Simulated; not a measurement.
# CuTeOF at 3 levels of theory: results, times and hardware

CuTeOF has 4 atoms, and is taken here as neutral and with spin multiplicity 1. A run at the CCSD(T)/def2-TZVP level (157 basis functions) needed 3.4 min, on 2 threads of an Arm Neoverse V1. Every run below took under five minutes.

Neighbour distances: Cu–Te 2.51 Å, Te–O 1.97 Å, Cu–F 1.73 Å, Cu–O 1.81 Å. Single points, computed with an electronic-structure code. Settings: core potential. Each run used 2 threads of an Arm Neoverse V1.

| Method | Basis | Energy (hartree) | Correlation energy (hartree) | HOMO–LUMO gap (eV) | Dipole (D) | Wall time | Notes |
| --- | --- | --- | --- | --- | --- | --- | --- |
| PBE0 | def2-TZVPD (187 functions) | −2083.27256 | – | 1.66 | 3.93 | 21 s | also forces |
| CCSD(T) | def2-TZVP (157 functions) | −2081.84262 | −1.60886 | – | – | 3.4 min | 11 frozen orbitals |

No ratio is drawn from the two times, since the runs differ in settings.

Another geometry was used too. Neighbour distances: Cu–Te 2.43 Å, Te–O 1.91 Å, Cu–F 1.66 Å, Cu–O 1.73 Å. Single point, run with an electronic-structure code. Settings: def2-SVP (85 functions); no search from other starts; core potential. r²SCAN-D4 took 3.6 s on 2 threads of an Arm Neoverse V1. Result: energy −2083.21971 hartree.

The CCSD(T)/def2-TZVP run was launched with `dft run input.yaml --threads 2 --pin off --max-ram 4350MiB --events-out events.jsonl --progress --plain --runs-dir runs`.

Times are wall-clock times, each measured once on a host shared with other jobs, which makes it rough. The times of the program are those of a development build of December 2026. Unless noted, its times include a search for a lower state from other starts. The results hold for the settings shown, and need not be converged.
